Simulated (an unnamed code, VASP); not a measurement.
# What PBE and G₀W₀@PBE cost for Ge3Si

The system is a crystal of composition Ge3Si. A run at the G₀W₀@PBE level (4 atoms, 4×4×4 k mesh) finished in 46 min in VASP, with 1 MPI rank on an AMD EPYC (Zen 5).

Cell: 4 atoms, space group P-4m2, edges of 3.970, 3.970 and 5.594 Å, angles of 90°, 22.04 Å³ per atom. Single points, computed with VASP 6.6.1. Settings: a 4×4×4 k mesh; no spin polarisation.

| Method | Basis | Gap (eV) | Pressure (GPa) | Largest force (eV/Å) | Wall time | Hardware | Notes |
| --- | --- | --- | --- | --- | --- | --- | --- |
| PBE | PAW (Ge_d, Si), 520 eV | 0.29 | 2.6 | 0.085 | 24 s | 1 MPI rank, Intel Xeon 6975P-C (Granite Rapids) | also forces, stress and fields on a grid |
| r²SCAN | PAW (Ge_d, Si), 550 eV | 0.55 | 0.1 | 0.026 | 2.0 min | 1 MPI rank, Intel Xeon (Emerald Rapids) | also forces, stress and fields on a grid |
| HSE06 | PAW (Ge_d, Si), 410 eV | 0.96 | 0.0 | 0.024 | 69 min | 1 MPI rank, AMD EPYC (Zen 5) | also forces and stress |
| G₀W₀@PBE | PAW (Ge_d_GW, Si_GW), 500 eV | 0.89 | – | – | 46 min | 1 MPI rank, AMD EPYC (Zen 5) | 286 bands; screening to 120 eV; PRECFOCK = Fast |

No ratio to PBE is drawn for r²SCAN, HSE06 or G₀W₀@PBE, since the runs differ in hardware and settings. The 0.89 eV of G₀W₀@PBE is a quasiparticle gap; its starting point has 0.29 eV. The times of r²SCAN and HSE06 include a first step with PBE, which took 26 s and 21 s. Of the 46 min for G₀W₀@PBE, the GW step itself took 38 min.

The cell is the same as above. Single points with forces and stress, computed with the unnamed code. Settings: no spin polarisation.

| Method | Basis | k mesh | Gap (eV) | Pressure (GPa) | Largest force (eV/Å) | Hardware | Notes |
| --- | --- | --- | --- | --- | --- | --- | --- |
| PBE | PAW, 420 eV | 6×6×6 | 0.29 | 2.6 | 0.065 | 2 threads, Arm Neoverse V2 | also bands on a path |
| r²SCAN | PAW, 500 eV | 4×4×4 | 0.57 | 0.0 | 0.013 | 4 threads, Arm Neoverse V1 |  |
| HSE06 | PAW, 420 eV | 4×4×4 | 0.95 | 0.4 | 0.015 | 4 threads, Arm Neoverse V2 | also bands on a path |

No ratio to PBE is drawn for r²SCAN or HSE06, since the runs differ in hardware and settings.

Starting cell: 4 atoms, space group P-4m2, edges of 4.019, 4.019 and 5.658 Å, angles of 90°, 22.85 Å³ per atom. Relaxation of cell and atoms, computed with VASP 6.6.1. Settings: plane waves to 600 eV with PAW (Ge_d, Si); a 6×6×4 k mesh; no spin polarisation. r²SCAN took 13 min with 1 MPI rank on an Intel Xeon. Result: relaxed volume 22.04 Å³/atom, gap 0.55 eV.

The time of r²SCAN includes a first step with PBE, which took 35 s.

Each step of the G₀W₀@PBE run was launched with `mpirun -np 1 vasp_std > vasp.out`.

Times are wall-clock times, each measured once on a host shared with other jobs, which makes it rough. The unnamed code was a development build of December 2026. Gaps are read on the k mesh, which can miss the band edges. The results hold for the settings shown, and need not be converged.
